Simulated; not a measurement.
# How long does HSE06 take for RbNa3H4?

The system is a crystal of composition RbNa3H4. A run at the HSE06 level (8 atoms, 4×4×4 k mesh) needed 3.1 min, on 4 threads of an Intel Xeon at 2.5 GHz (Skylake/Cascade Lake).

Cell: 8 atoms, space group Pm-3m, edges of 5.250 Å, angles of 90°, 18.08 Å³ per atom. Single points with forces and stress, run with an electronic-structure code. Settings: no spin polarisation.

| Method | Basis | k mesh | Gap (eV) | Pressure (GPa) | Wall time | Hardware | Notes |
| --- | --- | --- | --- | --- | --- | --- | --- |
| PBE | PAW, 420 eV | 6×6×6 | 2.55 | 0.3 | 8.2 s | 4 threads, Intel Xeon at 2.5 GHz (Skylake/Cascade Lake) | also bands on a path and fields on a grid |
| r²SCAN | PAW, 500 eV | 4×4×4 | 3.06 | 0.0 | 3.5 s | 2 threads, Arm Neoverse V1 |  |
| HSE06 | PAW, 420 eV | 4×4×4 | 3.52 | 0.0 | 3.1 min | 4 threads, Intel Xeon at 2.5 GHz (Skylake/Cascade Lake) | also bands on a path and fields on a grid |
| PBE0 | PAW, 420 eV | 4×4×4 | 4.22 | 0.0 | 2.7 min | 4 threads, Intel Xeon at 2.5 GHz (Skylake/Cascade Lake) | also bands on a path and fields on a grid |

No ratio to PBE is drawn for r²SCAN, HSE06 or PBE0, since the runs differ in hardware or settings.

Starting cell: 8 atoms, space group Pm-3m, edges of 5.276 Å, angles of 90°, 18.35 Å³ per atom. Relaxation of cell and atoms, computed with an electronic-structure code. Settings: plane waves to 500 eV with PAW; a 4×4×4 k mesh; no spin polarisation. r²SCAN took 20 s on 4 threads of an Intel Xeon at 2.5 GHz (Skylake/Cascade Lake). Result: relaxed volume 18.08 Å³/atom, gap 3.06 eV.

The HSE06 run was launched with `dft run input.yaml --threads 4 --pin off --max-ram 5529MiB --backend cpu --events-out ev --progress --plain --runs-dir out`.

Times are wall-clock times, each measured once on a shared host, where other jobs can slow it. The program was a development build of December 2026, and later builds may differ in speed. Gaps are read on the k mesh, which can miss the band edges. The results hold for the settings shown, and need not be converged.
